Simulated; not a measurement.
# HfI4 at 7 levels of theory: results, times and hardware

HfI4 has 5 atoms, and is taken here with a charge of +1 and with spin multiplicity 2. A run at the CCSD(T)/def2-TZVPP level (256 basis functions) took 4.0 min, on one NVIDIA H100 GPU and 2 threads of an AMD EPYC 7R13 (Zen 3).

Neighbour distances: Hf–I 2.68 Å. Single points, run with an electronic-structure code. Settings: unrestricted; core potential.

| Method | Basis | Energy (hartree) | Correlation energy (hartree) | Wall time | Hardware | Notes |
| --- | --- | --- | --- | --- | --- | --- |
| PBE-D4 | def2-TZVPP (256 functions) | −1238.79949 | – | 96 s | 2 threads, AMD EPYC 7R13 (Zen 3) |  |
| r²SCAN-D4 | def2-TZVPP (256 functions) | −1239.30385 | – | 3.2 min | 2 threads, AMD EPYC 7R13 (Zen 3) |  |
| B3LYP-D4 | def2-TZVPP (256 functions) | −1239.21206 | – | 4.2 min | 2 threads, AMD EPYC 7R13 (Zen 3) |  |
| PBE0-D4 | def2-TZVPP (256 functions) | −1238.85218 | – | 3.4 min | 2 threads, AMD EPYC 7R13 (Zen 3) |  |
| B2PLYP | def2-TZVPP (256 functions) | −1238.03241 | – | 5.5 min | 2 threads, AMD EPYC 7R13 (Zen 3) | 16 frozen orbitals |
| MP2 | def2-QZVPP (409 functions) | −1237.09929 | −3.01019 | 87 s | 1 × NVIDIA H100 + 2 threads, AMD EPYC 7R13 (Zen 3) | 16 frozen orbitals |
| CCSD(T) | def2-TZVPP (256 functions) | −1236.30335 | −2.22001 | 4.0 min | 1 × NVIDIA H100 + 2 threads, AMD EPYC 7R13 (Zen 3) | 16 frozen orbitals |

No ratio to PBE-D4/def2-TZVPP is drawn for the higher levels, because of different hardware or settings or searches for a lower state.

The CCSD(T)/def2-TZVPP run was launched with `dft run in.yaml --threads 2 --pin off --events-out ev --progress --plain --max-ram 22528MiB --backend cuda --devices 0, --max-vram 18GiB`.

Each time is the wall time of a single run on a shared host, where other jobs can slow it. Other jobs may have used the GPU too. The times of the program are those of a development build of December 2026. Unless noted, its times include a search for a lower state from other starts. The results hold for the settings shown, and need not be converged.
